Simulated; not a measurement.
# The cost of calculations on C3H5Zn

C3H5Zn (SMILES C=C[CH2][Zn]) has 9 atoms, and is taken here as neutral and with spin multiplicity 2. A run at the CCSD(T)/def2-SVP level (98 basis functions) took 86 s, on 2 threads of an Intel Xeon at 2.5 GHz (Skylake/Cascade Lake). Every run below took under five minutes.

Neighbour distances: Zn–C 2.09 Å, C–C 1.35 to 1.46 Å, C–H 1.09 to 1.10 Å. Single points, computed with an electronic-structure code. Settings: unrestricted. Each one ran with 2 threads of an Intel Xeon at 2.5 GHz (Skylake/Cascade Lake).

| Method | Basis | Energy (hartree) | Correlation energy (hartree) | Dipole (D) | Wall time | Notes |
| --- | --- | --- | --- | --- | --- | --- |
| PBE0 | def2-TZVPD (207 functions) | −1896.30197 | – | 0.56 | 18 s | also forces |
| MP2 | def2-TZVPP (227 functions) | −1895.61123 | −1.31032 | – | 38 s | 8 frozen orbitals |
| CCSD(T) | def2-SVP (98 functions) | −1894.72796 | −0.80143 | – | 86 s | 8 frozen orbitals |

No ratio to PBE0/def2-TZVPD is drawn for MP2/def2-TZVPP or CCSD(T)/def2-SVP, since the runs differ in settings.

Another geometry was used too. Neighbour distances: Zn–C 2.27 Å, C–C 1.35 to 1.42 Å, C–H 1.08 to 1.09 Å. Single point, run with an electronic-structure code. Settings: def2-SVP (98 functions); unrestricted; no search from other starts. r²SCAN-D4 took 6.6 s on 2 threads of an Intel Xeon at 2.5 GHz (Skylake/Cascade Lake). Result: energy −1896.21497 hartree.

The CCSD(T)/def2-SVP run was launched with `dft run input.yaml --threads 2 --pin off --max-ram 4350MiB --events-out events.jsonl --progress --plain --runs-dir runs`.

Each time is the wall time of a single run on a shared host, where other jobs can slow it. The program was a development build of December 2026, and later builds may differ in speed. Unless noted, its times include a search for a lower state from other starts. The results hold for the settings shown, and need not be converged.
